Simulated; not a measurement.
# CH6Si2Te: results and run times by method

CH6Si2Te (SMILES C[Si]([SiH3])=[Te]) has 10 atoms, and is taken here as neutral and with spin multiplicity 1. A run at the CCSD(T)/def2-SVP level (106 basis functions) needed 11 s, on 2 threads of an Intel Xeon at 2.7 GHz.

Neighbour distances include: Si–Te 2.31 Å, Si–Si 2.35 Å, Si–C 1.88 Å, Si–H 1.49 to 1.50 Å. Single points, run with an electronic-structure code. Settings: core potential. Hardware for each run: 2 threads of an Intel Xeon at 2.7 GHz.
- MP2 (def2-TZVPP, 249 functions; 15 frozen orbitals): 10 s; energy −887.15989 hartree, correlation energy −0.87851 hartree
- CCSD(T) (def2-SVP, 106 functions; 15 frozen orbitals): 11 s; energy −886.54932 hartree, correlation energy −0.52791 hartree

No cost ratio is given, since the runs differ in settings.

Another geometry was used too. Neighbour distances include: Si–Te 2.35 Å, Si–Si 2.30 Å, Si–C 1.91 Å, Si–H 1.47 Å. Single point, run with an electronic-structure code. Settings: def2-SVP (106 functions); no search from other starts; core potential. r²SCAN-D4 took 2.4 s on 2 threads of an Intel Xeon at 2.7 GHz. Result: energy −888.54260 hartree.

The CCSD(T)/def2-SVP run was launched with `dft run input.yaml --threads 2 --pin off --max-ram 4350MiB --events-out events.jsonl --progress --plain --runs-dir runs`.

Each time is the wall time of a single run on a shared host, where other jobs can slow it. The program was a development build of December 2026, and later builds may differ in speed. Unless noted, its times include a search for a lower state from other starts. Results belong to these settings; their convergence is not shown here.
